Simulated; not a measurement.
# How long does r²SCAN take for Bi2Te?

The system is a crystal of composition Bi2Te. A relaxation of cell and atoms at the r²SCAN level (6 atoms, 8×8×6 k mesh) needed 15 min, on 1 thread of an Intel Xeon 6975P-C (Granite Rapids).

Starting cell: 6 atoms, space group P4_2/nmc, edges of 5.273, 5.273 and 7.590 Å, angles of 90°, 35.17 Å³ per atom. Relaxations of cell and atoms, run with an electronic-structure code. Settings: an 8×8×6 k mesh; no spin polarisation. Each one ran with 1 thread of an Intel Xeon 6975P-C (Granite Rapids).
- PBE (plane waves to 420 eV with PAW): 9.9 min; relaxed volume 37.41 Å³/atom, no gap
- r²SCAN (plane waves to 500 eV with PAW): 15 min; relaxed volume 36.73 Å³/atom, no gap

No ratio is drawn from the two times, since the runs differ in settings.

The r²SCAN run was launched with `dft run input.yaml --threads 1 --pin off --max-ram 3072MiB --backend cpu --events-out ev --progress --plain --runs-dir out`.

Times are wall-clock times, each measured once on a host shared with other jobs, which makes it rough. The times of the program are those of a development build of December 2026. Results belong to these settings; their convergence is not shown here.
